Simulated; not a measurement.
# The cost of calculations on C2H6B2F4

C2H6B2F4 has 14 atoms, and is taken here with a charge of −1 and with spin multiplicity 2. A run at the RPA@HF/6-31++G** level (180 basis functions) needed 29 s, on 4 threads of an Arm Neoverse V2.

Neighbour distances: B–F 1.33 to 1.56 Å, B–C 1.56 Å, C–H 1.09 Å. Single point, computed with an electronic-structure code. Settings: 6-31++G** (180 functions); unrestricted. RPA@HF (8 frozen orbitals) took 29 s on 4 threads of an Arm Neoverse V2. Result: energy −527.90325 hartree, correlation energy −1.31397 hartree.

Another geometry was used too. Neighbour distances: B–F 1.33 to 1.57 Å, B–C 1.56 Å, C–H 1.10 Å. Single point, run with an electronic-structure code. Settings: def2-SVPD (220 functions); unrestricted; no search from other starts. PBE0 took 14 s on 2 threads of an Arm Neoverse V1. Result: energy −528.18058 hartree.

The RPA@HF/6-31++G** run was launched with `dft run in.yaml --threads 4 --pin off --events-out ev --progress --plain --max-ram 11315MiB`.

Times are wall-clock times, each measured once on a host shared with other jobs, which makes it rough. The times of the program are those of a development build of December 2026. Unless noted, its times include a search for a lower state from other starts. The results hold for the settings shown, and need not be converged.
